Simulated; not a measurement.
# AlH2OF: results and run times by method

AlH2OF has 5 atoms, and is taken here as neutral and with spin multiplicity 1. A run at the CCSD(T)/def2-TZVPP level (132 basis functions) needed 10 s, on 2 threads of an Arm Neoverse V1. Every run below took under a minute.

Neighbour distances: Al–F 1.70 Å, Al–O 2.23 Å, O–H 0.96 to 0.97 Å. Single points, computed with an electronic-structure code. Settings: def2-TZVPP (132 functions). Hardware for each run: 2 threads of an Arm Neoverse V1.
- PBE-D4: 1.1 s; energy −418.55220 hartree
- r²SCAN-D4: 2.1 s; energy −418.75064 hartree
- B3LYP-D4: 1.2 s; energy −418.89261 hartree
- PBE0-D4: 1.2 s; energy −418.57022 hartree, HOMO–LUMO gap 5.22 eV
- ωB97M-V: 3.9 s; energy −418.80069 hartree
- CCSD(T) (7 frozen orbitals): 10 s; energy −418.15080 hartree, correlation energy −0.60659 hartree

On like hardware and at like settings, r²SCAN-D4 took about 2.0 times as long as PBE-D4, ωB97M-V about 3.7 times and CCSD(T) about 9.6 times.

The CCSD(T) run was launched with `dft run in.yaml --threads 2 --pin off --events-out ev --progress --plain --max-ram 4352MiB`.

Times are wall-clock times, each measured once on a host shared with other jobs, which makes it rough. The times of the program are those of a development build of December 2026. Unless noted, its times include a search for a lower state from other starts. The results hold for the settings shown, and need not be converged.
